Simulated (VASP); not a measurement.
# AgCl: convergence, elastic tensor

AgCl, Fm-3m (no. 225), 2 atoms in the cell. R2SCAN, elastic tensor by finite differences; PAW potentials Ag, Cl (PBE set). VASP 6.6.1.

Wanted: bulk modulus within 1.5 %; shear modulus within 3 %.

Geometry: relaxed with this functional.

POSCAR:
```
AgCl
1.0
    0.0000000000      2.7708627499      2.7708627499
    2.7708627499      0.0000000000      2.7708627499
    2.7708627499      2.7708627499      0.0000000000
Ag Cl
1 1
Direct
    0.0000000000      0.0000000000      0.0000000000
    0.5000000000      0.5000000000      0.5000000000
```

The series start from Plane-wave cutoff (eV): 390; k mesh: 8x8x8; SCF threshold (eV): 1e-7; Precision mode: Accurate; Displacements: NFREE 2, POTIM 0.015; Projectors in real space: False. Each series keeps the choices made before it, and each single choice may use up half of a tolerance.

On the elastic constants: by a convention, VASP's IBRION = 6 tables leave the cell's pressure out of the nine constants of the upper-left block (C11, C12, …, C33), while the moduli follow from the slopes of stress against strain, which include it. A cell that was relaxed at other settings is under some stress, which a low cutoff or a coarse mesh can make large. So each run's own pressure, from the first "in kB" line of its OUTCAR, was added to those nine before the moduli below were worked out. For the runs in the tables it lies between −1.6 and 0.14 GPa (negative under tension).

## Plane-wave cutoff (eV)

| Plane-wave cutoff (eV) | Bulk modulus (GPa) | Shear modulus (GPa) | Time (s) |
|---|---|---|---|
| 260 | 66.92 | 20.23 | 486 |
| 300 | 51.49 | 8.67 | 504 |
| 340 | 50.88 | 8.4 | 512 |
| 390 | 52.31 | 9.15 | 792 |
| 470 | 51.33 | 8.29 | 770 |
| 570 (reference) | 51.5 | 8.39 | 898 |

## k mesh

| k mesh | Bulk modulus (GPa) | Shear modulus (GPa) | Time (s) |
|---|---|---|---|
| 4x4x4 | 51.9 | 8.38 | 210 |
| 6x6x6 | 51.36 | 8.29 | 385 |
| 8x8x8 | 51.33 | 8.29 | 770 |
| 10x10x10 | 51.33 | 8.29 | 1389 |
| 12x12x12 (reference) | 51.34 | 8.29 | 2137 |

## Question

The rows run from the loosest to the tightest. For each series: choose the loosest value from which every tighter one stays within half of the tolerance.

## Answer

- Plane-wave cutoff (eV): 470
- k mesh: 6x6x6

## All choices together

| Input | Bulk modulus (GPa) | Shear modulus (GPa) | Time (s) |
|---|---|---|---|
| program defaults, k mesh 4x4x4 (naive) | 65.38 | 13.99 | 33 |
| chosen settings | 51.36 | 8.29 | 385 |
| reference settings throughout | 51.51 | 8.39 | 2595 |

The chosen settings stay within the tolerance of the reference run, but the reference itself isn't shown to be converged in: SCF threshold (eV).

## The input

INCAR:
```
SYSTEM = AgCl
  PREC = Accurate
  ENCUT = 470
  EDIFF = 1E-7
  ISMEAR = 0
  SIGMA = 0.02
  LREAL = .FALSE.
  LASPH = .TRUE.
  ALGO = Normal
  NELM = 120
  LWAVE = .FALSE.
  LCHARG = .FALSE.
  METAGGA = R2SCAN
  LMIXTAU = .TRUE.
  IBRION = 6
  NFREE = 2
  POTIM = 0.015
  NSW = 1
  ISIF = 3
  KPAR = 2
```

KPOINTS:
```
Automatic mesh
0
Gamma
  6 6 6
  0 0 0
```

Commands:
```
cat potpaw_PBE.64/Ag/POTCAR potpaw_PBE.64/Cl/POTCAR > POTCAR
mpirun -np 2 vasp_std > vasp.out
```

Limits: the cell was relaxed beforehand at a higher cutoff and on a dense mesh; whether these settings would do for relaxing it wasn't tried.

The chosen input took VASP 6.6.1 385 s on 2 cores (AMD EPYC 9R45 (Zen 5)), a shared host.

## An input that fails: IBRION = 8 with a meta-GGA

VASP's message: You have switched on METAGGA and linear-response routines. This combination is currently not supported. If you have selected LEPSILON=.TRUE., you can try using LCALCEPS=.TRUE. instead. In all other cases, VASP will stop. SOOO ….

Changes against the starting input:
```
- IBRION = 6
+ IBRION = 8
```
